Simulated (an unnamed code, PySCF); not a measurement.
# Timings for C5H8Cl2: CCSD(T) and more

C5H8Cl2 (SMILES ClC1CCCC1Cl) has 15 atoms, and is taken here as neutral and with spin multiplicity 1. A run at the CCSD(T)/def2-SVP level (146 basis functions) took 53 s in the unnamed code, on 2 threads of an Arm Neoverse V1.

Neighbour distances: C–Cl 1.79 Å, C–C 1.52 to 1.54 Å, C–H 1.09 Å. NMR calculations, computed with PySCF 2.14.0 (with in-house routines). Settings: density fitting. Each one ran with 1 thread of an Arm Neoverse V2.

| Method | Basis | Mean C shielding (ppm) | Mean H shielding (ppm) | HOMO–LUMO gap (eV) | Notes |
| --- | --- | --- | --- | --- | --- |
| revPBE | STO-3G (51 functions) | 185.8 | 30.82 | 6.94 | also field gradients |
| HSE06 | pcSseg-1 (173 functions) | 138.7 | 29.01 | 7.89 | also fields on a grid |
| PBE0 | pcSseg-1 (173 functions) | 139.5 | 29.01 | 8.67 | also field gradients and fields on a grid |

No ratio to revPBE/STO-3G is drawn for HSE06/pcSseg-1 or PBE0/pcSseg-1, since the runs differ in settings.

Another geometry was used too. Neighbour distances: C–Cl 1.79 to 1.82 Å, C–C 1.53 to 1.55 Å, C–H 1.10 Å. Single points, computed with the unnamed code. Hardware for each run: 2 threads of an Arm Neoverse V1.

| Method | Basis | Energy (hartree) | Correlation energy (hartree) | Wall time | Notes |
| --- | --- | --- | --- | --- | --- |
| MP2 | def2-TZVPP (351 functions) | −1114.32505 | −1.23172 | 20 s | 15 frozen orbitals |
| CCSD(T) | def2-SVP (146 functions) | −1113.64144 | −1.07566 | 53 s | 15 frozen orbitals |

No cost ratio is given, since the runs differ in settings.

Another geometry was used too. Neighbour distances: C–Cl 1.78 to 1.79 Å, C–C 1.52 to 1.54 Å, C–H 1.09 Å. Single point, computed with the unnamed code. Settings: def2-SVP (146 functions); no search from other starts. r²SCAN-D4 took 4.5 s on 2 threads of an Arm Neoverse V1. Result: energy −1115.14824 hartree, HOMO–LUMO gap 6.81 eV.

The CCSD(T)/def2-SVP run was launched with `dft run input.yaml --threads 2 --pin off --max-ram 5220MiB --events-out events.jsonl --progress --plain --runs-dir runs`.

Each time is the wall time of a single run on a host shared with other jobs, which makes it rough. The unnamed code was a development build of December 2026, and later builds may differ in speed. Unless noted, its times include a search for a lower state from other starts. The results hold for the settings shown, and need not be converged.
